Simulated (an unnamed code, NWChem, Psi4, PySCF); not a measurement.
The cost of calculations on AlHSF2

AlHSF2 has 5 atoms, and is taken here as neutral and with spin multiplicity 1. A run at the CCSD(T)/def2-TZVPP level (160 basis functions) finished in 11 s in the unnamed code, on 4 threads of an Arm Neoverse V2.

Neighbour distances: Al–S 2.15 Å, Al–F 1.64 Å, S–H 1.35 Å. The geometry need not be a minimum. Single points, run with the unnamed code. Each one ran with 4 threads of an Arm Neoverse V2.

Method     Basis                       Energy (hartree)  Correlation energy (hartree)  HOMO–LUMO gap (eV)  Wall time  Notes
BLYP-D4    def2-TZVPP (160 functions)  −841.22389        –                             –                   0.65 s
PBE-D4     def2-TZVPP (160 functions)  −840.72946        –                             –                   0.65 s
B97M-V     def2-TZVPP (160 functions)  −840.99315        –                             –                   2.7 s
r²SCAN-D4  def2-TZVPP (160 functions)  −841.09384        –                             –                   1.5 s
B3LYP-D4   def2-TZVPP (160 functions)  −841.27209        –                             –                   1.0 s
PBE0-D4    def2-TZVPP (160 functions)  −840.78297        –                             7.27                0.95 s
ωB97M-V    def2-TZVPP (160 functions)  −841.14427        –                             –                   3.0 s
B2PLYP     def2-TZVPP (160 functions)  −840.88524        –                             –                   1.6 s      12 frozen orbitals
MP2        def2-QZVPP (284 functions)  −840.08186        −0.82065                      –                   3.5 s      12 frozen orbitals
RPA@PBE    def2-TZVPP (160 functions)  −840.33880        −1.15747                      –                   1.4 s      12 frozen orbitals
CCSD(T)    def2-TZVPP (160 functions)  −840.02507        −0.79266                      –                   11 s       12 frozen orbitals

On like hardware and at like settings, B2PLYP/def2-TZVPP took about 0.58 times as long as B97M-V/def2-TZVPP, RPA@PBE/def2-TZVPP about 0.53 times and CCSD(T)/def2-TZVPP about 4.1 times. A ratio under one can come from fewer iterations or a quieter host. No ratio to B97M-V/def2-TZVPP is drawn for PBE0-D4/def2-TZVPP or MP2/def2-QZVPP, because of different settings or a very short run.

Neighbour distances: Al–S 2.15 Å, Al–F 1.64 Å, S–H 1.35 Å. Single point, run with PySCF 2.14.0. Settings: x2c-TZVPPall (160 functions); sfX2C; G₀W₀@TPSSh. Result: HOMO–LUMO gap 11.18 eV.

The GW gap is that between quasiparticle levels.

The geometry is the same as just above. Single points, computed with Psi4 1.11.

Method  Basis                        Energy (hartree)  Correlation energy (hartree)  HOMO–LUMO gap (eV)  Dipole (D)  Notes
XLYP    6-311G (71 functions)        −841.42420        –                             –                   1.49        unrestricted; density fitting
HF      aug-cc-pVDZ (109 functions)  −839.14591        –                             11.79               1.37        also forces
B3LYP   6-31G* (66 functions)        −841.08929        –                             6.67                1.19        also forces
MP2     aug-cc-pVDZ (109 functions)  −839.75886        −0.61295                      –                   –           12 frozen orbitals
CCSD    def2-SVPD (105 functions)    −839.38543        −0.61335                      –                   –           12 frozen orbitals

No ratio to XLYP/6-311G is drawn for B3LYP/6-31G*, MP2/aug-cc-pVDZ or CCSD/def2-SVPD, since the runs differ in hardware and settings.

The geometry is the same as just above. Single points, computed with NWChem 7.3.0.

Method       Basis                        Energy (hartree)  Dipole (D)  Notes
SVWN5        aug-cc-pVDZ (109 functions)  −837.43978        1.47        density fitting with weigend coulomb fitting
TPSS-D2      def2-SVP (69 functions)      −840.79114        1.25
B3LYP-D3(0)  6-31+G*                      −841.11571        –

No ratio to SVWN5/aug-cc-pVDZ is drawn for TPSS-D2/def2-SVP or B3LYP-D3(0)/6-31+G*, since the runs differ in hardware and settings.

The CCSD(T)/def2-TZVPP run was launched with:
    dft run in.yaml --threads 4 --pin off --events-out ev --progress --plain --max-ram 9574MiB

Each time is the wall time of a single run on a host shared with other jobs, which makes it rough. The times of the unnamed code are those of a development build of December 2026. Unless noted, its times include a search for a lower state from other starts. Results belong to these settings; their convergence is not shown here.
